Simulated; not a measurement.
# The cost of calculations on C2H2Al

C2H2Al (SMILES C=[C][Al]) has 5 atoms, and is taken here as neutral and with spin multiplicity 2. A run at the CCSD(T)/def2-TZVP level (111 basis functions) needed 7.5 s, on 2 threads of an Intel Xeon 6975P-C (Granite Rapids). Every run below took under ten seconds.

Neighbour distances: Al–C 1.96 Å, C–C 1.31 Å, C–H 1.09 Å. Single points, computed with an electronic-structure code. Settings: unrestricted. Hardware for each run: 2 threads of an Intel Xeon 6975P-C (Granite Rapids).
- PBE0 (def2-TZVPD, 135 functions; also forces): 2.1 s; energy −319.55087 hartree, dipole 1.38 D
- CCSD(T) (def2-TZVP, 111 functions; 7 frozen orbitals): 7.5 s; energy −319.14566 hartree, correlation energy −0.38172 hartree

No cost ratio is given, since the runs differ in settings. ⟨S²⟩ of the unrestricted determinant reaches 0.96, against 0.75 for a pure spin state. The T1 diagnostic reaches 0.046, so coupled cluster is less dependable here than usual.

Another geometry was used too. Neighbour distances: Al–C 1.92 Å, C–C 1.31 Å, C–H 1.09 Å. Single point, run with an electronic-structure code. Settings: def2-SVP (56 functions); unrestricted; no search from other starts. r²SCAN-D4 took 0.68 s on 2 threads of an Intel Xeon 6975P-C (Granite Rapids). Result: energy −319.51165 hartree.

The CCSD(T)/def2-TZVP run was launched with `dft run input.yaml --threads 2 --pin off --max-ram 4350MiB --events-out events.jsonl --progress --plain --runs-dir runs`.

Times are wall-clock times, each measured once on a host shared with other jobs, which makes it rough. The program was a development build of December 2026, and later builds may differ in speed. Unless noted, its times include a search for a lower state from other starts. Results belong to these settings; their convergence is not shown here.
